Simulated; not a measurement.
What r²SCAN and CCSD(T) cost for C5H4O2

C5H4O2 (SMILES O=C=CC=CC=O) has 11 atoms, and is taken here as neutral and with spin multiplicity 1. A run at the CCSD(T)/def2-SVP level (118 basis functions) took 20 s, on 2 threads of an Arm Neoverse V2. Every run below took under a minute.

Neighbour distances: C–O 1.16 to 1.21 Å, C–C 1.33 to 1.46 Å, C–H 1.09 to 1.13 Å. Single points, computed with an electronic-structure code. Each one ran with 2 threads of an Arm Neoverse V2.

Method   Basis                       Energy (hartree)  Correlation energy (hartree)  Wall time  Notes
MP2      def2-TZVPP (273 functions)  −342.70191        −1.22615                      7.8 s      7 frozen orbitals
CCSD(T)  def2-SVP (118 functions)    −342.14840        −1.07255                      20 s       7 frozen orbitals

No ratio is drawn from the two times, since the runs differ in settings.

Another geometry was used too. Neighbour distances: C–O 1.16 to 1.21 Å, C–C 1.31 to 1.45 Å, C–H 1.08 to 1.11 Å. Single point, run with an electronic-structure code. Settings: def2-SVP (118 functions); no search from other starts. r²SCAN-D4 took 1.9 s on 2 threads of an Arm Neoverse V2. Result: energy −342.88714 hartree.

The CCSD(T)/def2-SVP run was launched with:
    dft run input.yaml --threads 2 --pin off --max-ram 4350MiB --events-out events.jsonl --progress --plain --runs-dir runs

Times are wall-clock times, each measured once on a shared host, where other jobs can slow it. The times of the program are those of a development build of December 2026. Unless noted, its times include a search for a lower state from other starts. Results belong to these settings; their convergence is not shown here.
